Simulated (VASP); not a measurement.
# Timings for ZrSO: PBE, HSE06 and more

The system is a slab of composition ZrSO. A run at the HSE06 level (3 atoms, 6×6×1 k mesh) took 58 min in VASP, with 1 MPI rank on an AMD EPYC 7R13 (Zen 3).

Cell: 3 atoms, edges of 3.440, 3.440 and 29.860 Å, angles of 90°, 90° and 120°. Single points with forces and stress, computed with VASP 6.6.1.

| Method | Basis | k mesh | Gap (eV) | Largest force (eV/Å) | Wall time | Hardware | Notes |
| --- | --- | --- | --- | --- | --- | --- | --- |
| PBE+SOC | PAW (O, S, Zr_sv), 520 eV | 12×12×1 | – | 0.205 | 20 min | 1 MPI rank, Intel Xeon 6975P-C (Granite Rapids) | noncollinear spin; also populations |
| HSE06 | PAW (O, S, Zr_sv), 520 eV | 6×6×1 | 2.86 | 0.158 | 58 min | 1 MPI rank, AMD EPYC 7R13 (Zen 3) | no spin polarisation |
| PBE0 | PAW (O, S, Zr_sv), 520 eV | 6×6×1 | 3.59 | 0.165 | 32 min | 1 MPI rank, AMD EPYC 7R13 (Zen 3) | no spin polarisation |
| r²SCAN0 | PAW (O, S, Zr_sv), 580 eV | 6×6×1 | 3.84 | 0.252 | 34 min | 1 MPI rank, Intel Xeon Platinum 8488C (Sapphire Rapids) | no spin polarisation; also fields on a grid |

No ratio to PBE+SOC is drawn for HSE06, PBE0 or r²SCAN0, since the runs differ in hardware and settings. The times of HSE06, PBE0 and r²SCAN0 include a first step with PBE, which took 1.9 min, 71 s and 70 s. A busy host probably lengthened the runs of HSE06 and PBE0.

Each step of the HSE06 run was launched with `mpirun -np 1 vasp_std > vasp.out`.

Each time is the wall time of a single run on a shared host, where other jobs can slow it. Gaps lie between the cell's highest filled and lowest empty level on the k mesh. The results hold for the settings shown, and need not be converged.
